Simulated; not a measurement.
# CH3SSi at 6 levels of theory: results, times and hardware

CH3SSi has 6 atoms, and is taken here as neutral and with spin multiplicity 2. A run at the CCSD(T)/def2-TZVPP level (157 basis functions) needed 81 s, on 2 threads of an Intel Xeon Platinum 8259CL (Cascade Lake). Every run below took under five minutes.

Neighbour distances include: C–S 1.70 Å, Si–C 1.83 Å, S–H 1.35 Å, Si–H 1.53 Å. Single points, run with an electronic-structure code. Settings: def2-TZVPP (157 functions); unrestricted. Hardware for each run: 2 threads of an Intel Xeon Platinum 8259CL (Cascade Lake).

| Method | Energy (hartree) | Correlation energy (hartree) | Wall time | Notes |
| --- | --- | --- | --- | --- |
| PBE-D4 | −727.16852 | – | 6.5 s |  |
| r²SCAN-D4 | −727.45648 | – | 11 s |  |
| B3LYP-D4 | −727.58424 | – | 8.5 s |  |
| PBE0-D4 | −727.22698 | – | 8.0 s |  |
| ωB97M-V | −727.46809 | – | 19 s |  |
| CCSD(T) | −726.52003 | −0.49313 | 81 s | 11 frozen orbitals |

No ratio to PBE-D4 is drawn for the higher levels, because of different settings or searches for a lower state. ⟨S²⟩ of the unrestricted determinant reaches 1.03, against 0.75 for a pure spin state. The T1 diagnostic reaches 0.049, so coupled cluster is less dependable here than usual.

The CCSD(T) run was launched with `dft run in.yaml --threads 2 --pin off --events-out ev --progress --plain --max-ram 4352MiB`.

Each time is the wall time of a single run on a shared host, where other jobs can slow it. The program was a development build of December 2026, and later builds may differ in speed. Unless noted, its times include a search for a lower state from other starts. The results hold for the settings shown, and need not be converged.
